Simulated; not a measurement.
# The cost of calculations on W4B4

W4B4 has 8 atoms, and is taken here as neutral and with spin multiplicity 5, which need not be its ground state. A run at the MP2/def2-TZVP level (284 basis functions) finished in 40 s, on 4 threads of an AMD EPYC 7R43 (Zen 3), building on an earlier run. Every run below took under five minutes.

Neighbour distances: W–W 2.45 to 3.82 Å, W–B 2.05 to 2.31 Å, B–B 1.77 to 1.84 Å. Single points, run with an electronic-structure code. Settings: def2-TZVP (284 functions); unrestricted; no search from other starts; core potential; started from an earlier run. Hardware for each run: 4 threads of an AMD EPYC 7R43 (Zen 3).

| Method | Energy (hartree) | Correlation energy (hartree) | Wall time | Notes |
| --- | --- | --- | --- | --- |
| PBE-D4 | −367.74237 | – | 19 s |  |
| revPBE-D4 | −368.01734 | – | 17 s |  |
| r²SCAN-D4 | −367.75832 | – | 70 s |  |
| CAM-B3LYP-D4 | −367.24298 | – | 44 s |  |
| PBE0-D4 | −367.48517 | – | 84 s |  |
| MP2 | −366.00199 | −2.02505 | 40 s | 4 frozen orbitals |

No ratio to PBE-D4 is drawn for the higher levels, because of a start from an earlier run. ⟨S²⟩ of the unrestricted determinant reaches 9.65, against 6.00 for a pure spin state.

The MP2 run was launched with `dft run in.yaml --threads 4 --pin off --events-out ev --progress --plain --max-ram 4787MiB`.

Times are wall-clock times, each measured once on a host shared with other jobs, which makes it rough. The program was a development build of December 2026, and later builds may differ in speed. Results belong to these settings; their convergence is not shown here.
